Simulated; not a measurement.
# How long does CCSD(T) take for C4H6BBr?

C4H6BBr (SMILES BC=CC=CBr) has 12 atoms, and is taken here as neutral and with spin multiplicity 1. A run at the CCSD(T)/def2-SVP level (132 basis functions) needed 16 s, on 2 threads of an Intel Xeon 6975P-C (Granite Rapids). Every run below took under a minute.

Neighbour distances include: C–Br 1.88 Å, C–C 1.36 to 1.44 Å, B–C 1.54 Å, C–H 1.10 to 1.11 Å. Single points, run with an electronic-structure code. Each one ran with 2 threads of an Intel Xeon 6975P-C (Granite Rapids).

| Method | Basis | Energy (hartree) | Correlation energy (hartree) | Wall time | Notes |
| --- | --- | --- | --- | --- | --- |
| MP2 | def2-TZVPP (287 functions) | −2753.08878 | −1.01442 | 9.0 s | 14 frozen orbitals |
| CCSD(T) | def2-SVP (132 functions) | −2752.48351 | −0.92243 | 16 s | 14 frozen orbitals |

No cost ratio is given, since the runs differ in settings.

Another geometry was used too. Neighbour distances include: C–Br 1.88 Å, C–C 1.33 to 1.44 Å, B–C 1.54 Å, C–H 1.08 to 1.09 Å. Single point, run with an electronic-structure code. Settings: def2-SVP (132 functions); no search from other starts. r²SCAN-D4 took 1.5 s on 2 threads of an Intel Xeon 6975P-C (Granite Rapids). Result: energy −2754.41267 hartree, HOMO–LUMO gap 3.20 eV.

The CCSD(T)/def2-SVP run was launched with `dft run input.yaml --threads 2 --pin off --max-ram 5220MiB --events-out events.jsonl --progress --plain --runs-dir runs`.

Times are wall-clock times, each measured once on a host shared with other jobs, which makes it rough. The times of the program are those of a development build of December 2026. Unless noted, its times include a search for a lower state from other starts. The results hold for the settings shown, and need not be converged.
